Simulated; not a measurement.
# Al4H: results and run times by method

Al4H has 5 atoms, and is taken here with a charge of +1 and with spin multiplicity 1. A run at the CCSD(T)/def2-TZVPP level (182 basis functions) needed 12 s, on 4 threads of an Arm Neoverse V1, building on an earlier run. Every run below took under a minute.

Neighbour distances: Al–Al 2.61 Å. No bond of normal length joins Al4 and H, which come within 2.05 Å. Single points, computed with an electronic-structure code. Settings: no search from other starts; started from an earlier run. Each run used 4 threads of an Arm Neoverse V1.

| Method | Basis | Energy (hartree) | Correlation energy (hartree) | HOMO–LUMO gap (eV) | Wall time | Notes |
| --- | --- | --- | --- | --- | --- | --- |
| PBE-D4 | def2-TZVP (154 functions) | −969.50618 | – | – | 1.6 s |  |
| r²SCAN-D4 | def2-TZVP (154 functions) | −969.90601 | – | 0.08 | 2.8 s |  |
| PBE0-D4 | def2-TZVP (154 functions) | −969.57826 | – | 1.32 | 1.8 s |  |
| CCSD(T) | def2-TZVPP (182 functions) | −968.26871 | −0.32563 | – | 12 s | 20 frozen orbitals |

No ratio to PBE-D4/def2-TZVP is drawn for r²SCAN-D4/def2-TZVP, PBE0-D4/def2-TZVP or CCSD(T)/def2-TZVPP, because of different settings or a start from an earlier run.

The CCSD(T)/def2-TZVPP run was launched with `dft run in.yaml --threads 4 --pin off --events-out ev --progress --plain --max-ram 3916MiB`.

Times are wall-clock times, each measured once on a host shared with other jobs, which makes it rough. The times of the program are those of a development build of December 2026. The results hold for the settings shown, and need not be converged.
